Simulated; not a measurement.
# The cost of calculations on Ga2SiNH2Cl

Ga2SiNH2Cl has 7 atoms, and is taken here as neutral and with spin multiplicity 1. A run at the r²SCAN-D4/def2-SVP level (124 basis functions) finished in 1.6 s, on 2 threads of an Intel Xeon 6975P-C (Granite Rapids). Every run below took under ten seconds.

Neighbour distances: Ga–Cl 2.45 Å, Ga–N 2.28 Å, Si–N 1.62 Å, Si–H 1.47 Å. Single points, computed with an electronic-structure code. Each run used 2 threads of an Intel Xeon 6975P-C (Granite Rapids).
- r²SCAN-D4 (def2-SVP, 124 functions; no search from other starts): 1.6 s; energy −4654.55370 hartree, HOMO–LUMO gap 2.46 eV
- HF (STO-3G, 61 functions): 2.2 s; energy −4596.78869 hartree

No ratio is drawn from the two times, since the runs differ in settings.

The r²SCAN-D4/def2-SVP run was launched with `dft run input.yaml --threads 2 --pin off --max-ram 4350MiB --events-out events.jsonl --progress --plain --runs-dir runs`.

Each time is the wall time of a single run on a host shared with other jobs, which makes it rough. The times of the program are those of a development build of December 2026. Unless noted, its times include a search for a lower state from other starts. The results hold for the settings shown, and need not be converged.
